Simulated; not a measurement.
# Timings for C5H4ClFO2: HF and r²SCAN

C5H4ClFO2 (SMILES FCC1=COC(Cl)=CO1) has 13 atoms, and is taken here as neutral and with spin multiplicity 1. A run at the r²SCAN-D4/def2-SVP level (150 basis functions) took 1.7 s, on 4 threads of an Arm Neoverse V2. Every run below took under ten seconds.

Neighbour distances include: C–Cl 1.71 Å, C–F 1.37 Å, C–O 1.38 to 1.39 Å, C–C 1.32 to 1.50 Å. Single points, run with an electronic-structure code. Hardware for each run: 4 threads of an Arm Neoverse V2.

| Method | Basis | Energy (hartree) | Wall time | Notes |
| --- | --- | --- | --- | --- |
| r²SCAN-D4 | def2-SVP (150 functions) | −902.61190 | 1.7 s | no search from other starts |
| HF | STO-3G (53 functions) | −889.58624 | 0.20 s |  |

No cost ratio is given, since the runs differ in settings.

The r²SCAN-D4/def2-SVP run was launched with `dft run input.yaml --threads 4 --pin off --max-ram 7830MiB --events-out events.jsonl --progress --plain --runs-dir runs`.

Each time is the wall time of a single run on a host shared with other jobs, which makes it rough. The times of the program are those of a development build of December 2026. Unless noted, its times include a search for a lower state from other starts. The results hold for the settings shown, and need not be converged.
